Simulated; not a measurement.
How long does CCSD(T) take for C3H11InS2Zn?

C3H11InS2Zn has 18 atoms, and is taken here as neutral and with spin multiplicity 1. A run at the CCSD(T)/def2-TZVPP level (445 basis functions) took 43 s, on one NVIDIA H100 GPU and 4 threads of an AMD EPYC 7R13 (Zen 3). Every run below took under a minute.

Neighbour distances include: In–S 2.71 Å, In–C 2.14 to 2.35 Å, Zn–S 2.16 Å, In–H 2.09 Å. The geometry comes from a search for a transition state. Single points, computed with an electronic-structure code. Settings: core potential. Each run used one NVIDIA H100 GPU and 4 threads of an AMD EPYC 7R13 (Zen 3).

Method     Basis                       Energy (hartree)  Correlation energy (hartree)  HOMO–LUMO gap (eV)  Wall time  Notes
BLYP-D4    def2-TZVPP (445 functions)  −2886.95186       –                             –                   4.6 s
PBE-D4     def2-TZVPP (445 functions)  −2886.20203       –                             –                   6.0 s
B97M-V     def2-TZVPP (445 functions)  −2886.41494       –                             –                   4.8 s
r²SCAN-D4  def2-TZVPP (445 functions)  −2886.90569       –                             –                   4.5 s
B3LYP-D4   def2-TZVPP (445 functions)  −2887.15573       –                             –                   4.9 s
PBE0-D4    def2-TZVPP (445 functions)  −2886.30512       –                             5.91                4.8 s
ωB97M-V    def2-TZVPP (445 functions)  −2886.68798       –                             –                   7.0 s
PBE-QIDH   def2-TZVPP (445 functions)  −2885.65465       –                             –                   6.0 s      26 frozen orbitals
MP2        def2-QZVPP (823 functions)  −2884.26741       −2.03379                      –                   15 s       26 frozen orbitals
RPA@PBE    def2-TZVPP (445 functions)  −2884.67827       −2.63393                      –                   7.5 s      26 frozen orbitals
CCSD(T)    def2-TZVPP (445 functions)  −2883.98432       −1.82247                      –                   43 s       26 frozen orbitals

No ratio to PBE-D4/def2-TZVPP is drawn for the higher levels, because of different settings or a GPU on a shared host.

The CCSD(T)/def2-TZVPP run was launched with:
    dft run in.yaml --threads 4 --pin off --events-out ev --progress --plain --max-ram 66560MiB --backend cuda --devices 0, --max-vram 37GiB

Each time is the wall time of a single run on a shared host, where other jobs can slow it. Other jobs may have used the GPU too. The program was a development build of December 2026, and later builds may differ in speed. Unless noted, its times include a search for a lower state from other starts. Results belong to these settings; their convergence is not shown here.
